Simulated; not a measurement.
# How long does CCSD(T) take for C3H8B2O?

C3H8B2O has 14 atoms, and is taken here as neutral and with spin multiplicity 1. A run at the CCSD(T)/def2-SVP level (124 basis functions) needed 12 s, on 2 threads of an Intel Xeon 6975P-C (Granite Rapids).

Neighbour distances include: C–O 1.43 Å, C–C 1.52 to 1.65 Å, B–C 1.51 to 1.77 Å, B–B 1.83 Å. Single points, run with an electronic-structure code. Each one ran with 2 threads of an Intel Xeon 6975P-C (Granite Rapids).
- MP2 (def2-TZVPP, 298 functions; 6 frozen orbitals): 8.7 s; energy −243.43514 hartree, correlation energy −0.96882 hartree
- CCSD(T) (def2-SVP, 124 functions; 6 frozen orbitals): 12 s; energy −243.06965 hartree, correlation energy −0.87610 hartree

No cost ratio is given, since the runs differ in settings.

The CCSD(T)/def2-SVP run was launched with `dft run input.yaml --threads 2 --pin off --max-ram 5220MiB --events-out events.jsonl --progress --plain --runs-dir runs`.

Each time is the wall time of a single run on a shared host, where other jobs can slow it. The times of the program are those of a development build of December 2026. Unless noted, its times include a search for a lower state from other starts. The results hold for the settings shown, and need not be converged.
